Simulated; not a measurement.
# Timings for CH4FGeIn: RPBE and B2GP-PLYP

CH4FGeIn has 8 atoms, and is taken here with a charge of −1 and with spin multiplicity 2. A run at the B2GP-PLYP/def2-TZVPP level (216 basis functions) finished in 32 s, on 4 threads of an Intel Xeon Platinum 8259CL (Cascade Lake). Every run below took under a minute.

Neighbour distances include: In–Ge 2.54 Å, In–C 2.23 Å, Ge–F 1.75 Å, Ge–C 1.96 Å. Single points with forces, computed with an electronic-structure code. Settings: unrestricted; core potential. Each run used 4 threads of an Intel Xeon Platinum 8259CL (Cascade Lake).

| Method | Basis | Energy (hartree) | Wall time | Notes |
| --- | --- | --- | --- | --- |
| RPBE | def2-TZVPD (223 functions) | −2407.51572 | 7.5 s |  |
| B2GP-PLYP | def2-TZVPP (216 functions) | −2406.66291 | 32 s | 15 frozen orbitals |

No ratio is drawn from the two times, since the runs differ in settings.

The B2GP-PLYP/def2-TZVPP run was launched with `dft run in.yaml --threads 4 --pin off --events-out ev --progress --plain --max-ram 10444MiB`.

Each time is the wall time of a single run on a host shared with other jobs, which makes it rough. The program was a development build of December 2026, and later builds may differ in speed. Unless noted, its times include a search for a lower state from other starts. The results hold for the settings shown, and need not be converged.
